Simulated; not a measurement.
# Timings for C3H8Ge2O: HF and r²SCAN

C3H8Ge2O (SMILES C=[C]1C[O][GeH2][GeH2]1) has 14 atoms, and is taken here as neutral and with spin multiplicity 1. A run at the r²SCAN-D4/def2-SVP level (160 basis functions) finished in 1.2 s, on 4 threads of an Intel Xeon 6975P-C (Granite Rapids). Every run below took under ten seconds.

Neighbour distances include: Ge–Ge 2.38 Å, Ge–O 1.78 Å, Ge–C 1.97 Å, C–O 1.41 Å. Single points, computed with an electronic-structure code. Each run used 4 threads of an Intel Xeon 6975P-C (Granite Rapids).

| Method | Basis | Energy (hartree) | Wall time | Notes |
| --- | --- | --- | --- | --- |
| r²SCAN-D4 | def2-SVP (160 functions) | −4347.55372 | 1.2 s | no search from other starts |
| HF | STO-3G (64 functions) | −4294.25469 | 0.22 s |  |

No cost ratio is given, since the runs differ in settings.

The r²SCAN-D4/def2-SVP run was launched with `dft run input.yaml --threads 4 --pin off --max-ram 7830MiB --events-out events.jsonl --progress --plain --runs-dir runs`.

Each time is the wall time of a single run on a shared host, where other jobs can slow it. The times of the program are those of a development build of December 2026. Unless noted, its times include a search for a lower state from other starts. Results belong to these settings; their convergence is not shown here.
